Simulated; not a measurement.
# How long does PBE0 take for C6H6N?

C6H6N (SMILES [NH+]#CC1=CC=CC1) has 13 atoms, and is taken here with a charge of +1 and with spin multiplicity 1. A geometry optimisation at the PBE0-D4/def2-TZVP level (253 basis functions) finished in 68 s, on 4 threads of an Arm Neoverse V2. Every run below took under five minutes.

Neighbour distances at the start: C–N 1.18 Å, C–C 1.38 to 1.51 Å, N–H 1.02 Å, C–H 1.10 to 1.11 Å. Geometry optimisations, computed with an electronic-structure code.

| Method | Basis | Energy (hartree) | Wall time | Hardware |
| --- | --- | --- | --- | --- |
| PBE-D4 | def2-SVP (128 functions) | −286.13011 | 11 s | 4 threads, Arm Neoverse V1 |
| HF | 6-31G* (117 functions) | −284.86136 | 13 s | 4 threads, Arm Neoverse V1 |
| PBE0-D4 | def2-TZVP (253 functions) | −286.45154 | 68 s | 4 threads, Arm Neoverse V2 |

No ratio to PBE-D4/def2-SVP is drawn for PBE0-D4/def2-TZVP, since the runs differ in hardware and settings.

The PBE0-D4/def2-TZVP run was launched with `dft run input.yaml --threads 4 --pin off --max-ram 10240MiB --backend cpu --events-out ev --progress --plain --runs-dir out`.

Each time is the wall time of a single run on a shared host, where other jobs can slow it. The times of the program are those of a development build of December 2026. Unless noted, its times include a search for a lower state from other starts. The results hold for the settings shown, and need not be converged.
